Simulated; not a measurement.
# CH3FIn at 6 levels of theory: results, times and hardware

CH3FIn has 6 atoms, and is taken here with a charge of −1 and with spin multiplicity 1. A run at the CCSD(T)/def2-TZVPPD level (184 basis functions) took 76 s, on 2 threads of an Arm Neoverse V2.

Neighbour distances: In–C 2.03 Å, C–F 1.40 Å, In–H 1.75 Å, C–H 1.09 Å. Single points, computed with an electronic-structure code. Settings: def2-TZVPPD (184 functions); core potential. Hardware for each run: 2 threads of an Arm Neoverse V2.

| Method | Energy (hartree) | Correlation energy (hartree) | HOMO–LUMO gap (eV) | Wall time | Notes |
| --- | --- | --- | --- | --- | --- |
| PBE-D4 | −329.74826 | – | – | 1.9 s |  |
| r²SCAN-D4 | −329.89383 | – | – | 4.1 s |  |
| B3LYP-D4 | −329.97006 | – | – | 3.1 s |  |
| PBE0-D4 | −329.74277 | – | 3.09 | 2.3 s |  |
| ωB97M-V | −329.78338 | – | – | 9.5 s |  |
| CCSD(T) | −329.00889 | −0.78904 | – | 76 s | 6 frozen orbitals |

With matching settings and hardware, r²SCAN-D4 took about 2.1 times as long as PBE-D4, ωB97M-V about 5.0 times and CCSD(T) about 40 times. The highest filled level lies above zero in at least one run, where the extra charge is then held only by the finite basis.

The CCSD(T) run was launched with `dft run in.yaml --threads 2 --pin off --events-out ev --progress --plain --max-ram 4352MiB`.

Times are wall-clock times, each measured once on a shared host, where other jobs can slow it. The times of the program are those of a development build of December 2026. Unless noted, its times include a search for a lower state from other starts. The results hold for the settings shown, and need not be converged.
